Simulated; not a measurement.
# Timings for AlNH6O: PBE, CCSD(T) and more

AlNH6O has 9 atoms, and is taken here as neutral and with spin multiplicity 1. A run at the CCSD(T)/def2-TZVPP level (188 basis functions) needed 41 s, on 2 threads of an Arm Neoverse V2. Every run below took under a minute.

Neighbour distances include: Al–O 2.01 Å, Al–N 1.84 Å, Al–H 1.59 to 1.60 Å, O–H 0.96 to 0.99 Å. Single points, computed with an electronic-structure code. Hardware for each run: 2 threads of an Arm Neoverse V2.

| Method | Basis | Energy (hartree) | Correlation energy (hartree) | HOMO–LUMO gap (eV) | Wall time | Notes |
| --- | --- | --- | --- | --- | --- | --- |
| BLYP-D4 | def2-TZVPP (188 functions) | −376.10268 | – | – | 1.9 s |  |
| PBE-D4 | def2-TZVPP (188 functions) | −375.83802 | – | – | 1.8 s |  |
| B97M-V | def2-TZVPP (188 functions) | −376.04354 | – | – | 7.5 s |  |
| r²SCAN-D4 | def2-TZVPP (188 functions) | −376.03340 | – | – | 3.7 s |  |
| HF | STO-3G (25 functions) | −370.09958 | – | – | 0.10 s |  |
| B3LYP-D4 | def2-TZVPP (188 functions) | −376.16970 | – | – | 2.7 s |  |
| PBE0-D4 | def2-TZVPP (188 functions) | −375.86822 | – | 7.36 | 2.6 s |  |
| ωB97M-V | def2-TZVPP (188 functions) | −376.05473 | – | – | 7.5 s |  |
| PBE-QIDH | def2-TZVPP (188 functions) | −375.76357 | – | – | 4.6 s | 7 frozen orbitals |
| MP2 | def2-QZVPP (364 functions) | −375.47020 | −0.61949 | – | 17 s | 7 frozen orbitals |
| RPA@PBE | def2-TZVPP (188 functions) | −375.74999 | −0.95032 | – | 4.6 s | 7 frozen orbitals |
| CCSD(T) | def2-TZVPP (188 functions) | −375.46020 | −0.62374 | – | 41 s | 7 frozen orbitals |

On like hardware and at like settings, PBE-QIDH/def2-TZVPP took about 2.6 times as long as PBE-D4/def2-TZVPP, RPA@PBE/def2-TZVPP about 2.6 times and CCSD(T)/def2-TZVPP about 23 times. No ratio to PBE-D4/def2-TZVPP is drawn for MP2/def2-QZVPP, since the runs differ in settings.

The CCSD(T)/def2-TZVPP run was launched with `dft run in.yaml --threads 2 --pin off --events-out ev --progress --plain --max-ram 4352MiB`.

Times are wall-clock times, each measured once on a shared host, where other jobs can slow it. The times of the program are those of a development build of December 2026. Unless noted, its times include a search for a lower state from other starts. Results belong to these settings; their convergence is not shown here.
